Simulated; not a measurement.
# How long does HSE06 take for Cs8Pb8I9Br15?

The system is a periodic cell of composition Cs8Pb8I9Br15. A run at the HSE06 level (40 atoms, 1×1×1 shifted k mesh) finished in 31 s, on one NVIDIA GB300 GPU and 8 threads of an Arm Neoverse V2. Every run below took under a minute.

Cell: 40 atoms, space group P1, edges of 11.884 Å, angles of 90°, 41.96 Å³ per atom. Single point with forces, populations and analysis of states, run with an electronic-structure code. Settings: plane waves to 420 eV with PAW; a 1×1×1 shifted k mesh; no spin polarisation; symmetry off. HSE06 took 31 s on one NVIDIA GB300 GPU and 8 threads of an Arm Neoverse V2. Result: gap 3.62 eV, largest force 0.044 eV/Å.

Starting cell: 40 atoms, edges of 12.047 Å, angles of 90°, 43.71 Å³ per atom. Relaxation of the atoms and part of the cell, run with an electronic-structure code. Further output: populations. Settings: plane waves to 420 eV with PAW; a 1×1×1 shifted k mesh; no spin polarisation; symmetry off. PBEsol took 35 s on one NVIDIA GB300 GPU and 8 threads of an Arm Neoverse V2. Result: relaxed volume 41.96 Å³/atom, gap 2.81 eV.

The HSE06 run was launched with `dft run in.yaml --threads 8 --pin off --max-ram 118750MiB --runs-dir r --events-out ev --progress --plain --backend cuda --devices 0,`.

Times are wall-clock times, each measured once on a host shared with other jobs, which makes it rough. Other jobs may have used the GPU too. The program was a development build of December 2026, and later builds may differ in speed. Gaps are read on the k mesh, which can miss the band edges. Results belong to these settings; their convergence is not shown here.
